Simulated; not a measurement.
Nb2S4: results and run times by method

Nb2S4 has 6 atoms, and is taken here as neutral and with spin multiplicity 1. A run at the CCSD(T)/def2-SVP level (134 basis functions) finished in 51 s, on 4 threads of an Arm Neoverse V2, building on an earlier run.

Neighbour distances: Nb–Nb 2.26 Å, Nb–S 2.32 to 2.38 Å, S–S 2.10 Å. Single points, computed with an electronic-structure code. Settings: no search from other starts; core potential; started from an earlier run. Each one ran with 4 threads of an Arm Neoverse V2.

Method      Basis                      Energy (hartree)  Correlation energy (hartree)  HOMO–LUMO gap (eV)  Dipole (D)  Wall time  Notes
PBE-D4      def2-TZVP (228 functions)  −1706.31852       –                             1.17                4.47        4.6 s      also forces
B97M-V      def2-TZVP (228 functions)  −1706.49866       –                             1.23                –           16 s
r²SCAN-D4   def2-TZVP (228 functions)  −1706.86523       –                             1.35                –           10 s
HF          def2-TZVP (228 functions)  −1702.91826       –                             7.13                –           14 s
PBE0-D4     def2-TZVP (228 functions)  −1706.32948       –                             2.64                –           8.5 s
r²SCANh-D4  def2-TZVP (228 functions)  −1706.80751       –                             1.91                –           12 s
MP2         def2-TZVP (228 functions)  −1704.53758       −1.61930                      –                   –           17 s       20 frozen orbitals
CCSD(T)     def2-SVP (134 functions)   −1703.60393       −1.27681                      –                   –           51 s       20 frozen orbitals

No ratio to PBE-D4/def2-TZVP is drawn for the higher levels, since the runs differ in settings.

The CCSD(T)/def2-SVP run was launched with:
    dft run in.yaml --threads 4 --pin off --events-out ev --progress --plain --max-ram 4787MiB

Times are wall-clock times, each measured once on a host shared with other jobs, which makes it rough. The program was a development build of December 2026, and later builds may differ in speed. The results hold for the settings shown, and need not be converged.
